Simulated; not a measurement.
# Timings for CHBCu2: r²SCAN and PBE0

CHBCu2 has 5 atoms, and is taken here as neutral and with spin multiplicity 3, which need not be its ground state. A run at the PBE0/def2-TZVPD level (179 basis functions) finished in 49 s, on 2 threads of an Arm Neoverse V1. Every run below took under a minute.

Neighbour distances include: Cu–Cu 2.67 Å, Cu–C 2.01 Å, Cu–B 1.89 to 2.01 Å, B–C 1.38 Å. Single point, computed with an electronic-structure code. Settings: def2-TZVPD (179 functions); unrestricted. PBE0 took 49 s on 2 threads of an Arm Neoverse V1. Result: energy −3343.92055 hartree.

Another geometry was used too. Neighbour distances include: Cu–Cu 2.38 Å, Cu–C 2.09 Å, Cu–B 1.94 to 1.99 Å, B–C 1.35 Å. Single point, run with an electronic-structure code. Settings: def2-SVP (95 functions); unrestricted; no search from other starts. r²SCAN-D4 took 6.3 s on 2 threads of an Arm Neoverse V1. Result: energy −3343.88321 hartree.

The PBE0/def2-TZVPD run was launched with `dft run input.yaml --threads 2 --pin off --max-ram 4350MiB --events-out events.jsonl --progress --plain --runs-dir runs`.

Times are wall-clock times, each measured once on a host shared with other jobs, which makes it rough. The times of the program are those of a development build of December 2026. Unless noted, its times include a search for a lower state from other starts. Results belong to these settings; their convergence is not shown here.
